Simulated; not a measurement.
# The cost of calculations on C2H6OSW

C2H6OSW (SMILES [CH3][W]([CH3])(=[O])=[S]) has 11 atoms, and is taken here as neutral and with spin multiplicity 3, which need not be its ground state. A run at the CCSD(T)/def2-SVP level (122 basis functions) took 2.1 min, on 2 threads of an Intel Xeon Platinum 8488C (Sapphire Rapids).

Neighbour distances: W–S 2.38 Å, W–O 1.69 Å, W–C 2.11 Å, C–H 1.10 to 1.11 Å. Single points, computed with an electronic-structure code. Settings: unrestricted; core potential. Each run used 2 threads of an Intel Xeon Platinum 8488C (Sapphire Rapids).
- MP2 (def2-TZVPP, 275 functions; 8 frozen orbitals): 79 s; energy −619.34121 hartree, correlation energy −1.22010 hartree
- CCSD(T) (def2-SVP, 122 functions; 8 frozen orbitals): 2.1 min; energy −618.75659 hartree, correlation energy −0.98766 hartree

No ratio is drawn from the two times, since the runs differ in settings.

Another geometry was used too. Neighbour distances: W–S 2.13 Å, W–O 1.69 Å, W–C 2.10 Å, C–H 1.09 to 1.10 Å. Single point with forces, computed with an electronic-structure code. Settings: def2-SVPD (173 functions); restricted open-shell; core potential. BHLYP took 33 s on 4 threads of an Arm Neoverse V2. Result: energy −619.84505 hartree, dipole 2.56 D.

The CCSD(T)/def2-SVP run was launched with `dft run input.yaml --threads 2 --pin off --max-ram 5220MiB --events-out events.jsonl --progress --plain --runs-dir runs`.

Each time is the wall time of a single run on a host shared with other jobs, which makes it rough. The times of the program are those of a development build of December 2026. Unless noted, its times include a search for a lower state from other starts. The results hold for the settings shown, and need not be converged.
